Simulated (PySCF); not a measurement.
# What BLYP and PBE0 cost for C6H9FO

C6H9FO (SMILES FC=CC1CCOC1) has 17 atoms, and is taken here as neutral and with spin multiplicity 1. An NMR calculation at the PBE0/pcSseg-1 level (181 basis functions) finished in 32 s in PySCF, on 1 thread of an Arm Neoverse V1.

Neighbour distances: C–F 1.34 Å, C–O 1.40 to 1.41 Å, C–C 1.32 to 1.55 Å, C–H 1.08 to 1.10 Å. NMR calculations, run with PySCF 2.14.0 (with in-house routines). Settings: pcSseg-1 (181 functions); density fitting. Hardware for each run: 1 thread of an Arm Neoverse V1.

| Method | Mean C shielding (ppm) | Mean H shielding (ppm) | HOMO–LUMO gap (eV) | Wall time | Notes |
| --- | --- | --- | --- | --- | --- |
| BLYP | 90.4 | 27.81 | 5.22 | 20 s | continuum solvent, dimethylsulfoxide |
| PBE0 | 101.8 | 27.92 | 7.57 | 32 s | also field gradients and fields on a grid |

No ratio is drawn from the two times, since the runs differ in settings.

Times are wall-clock times, each measured once on a shared host, where other jobs can slow it. Results belong to these settings; their convergence is not shown here.
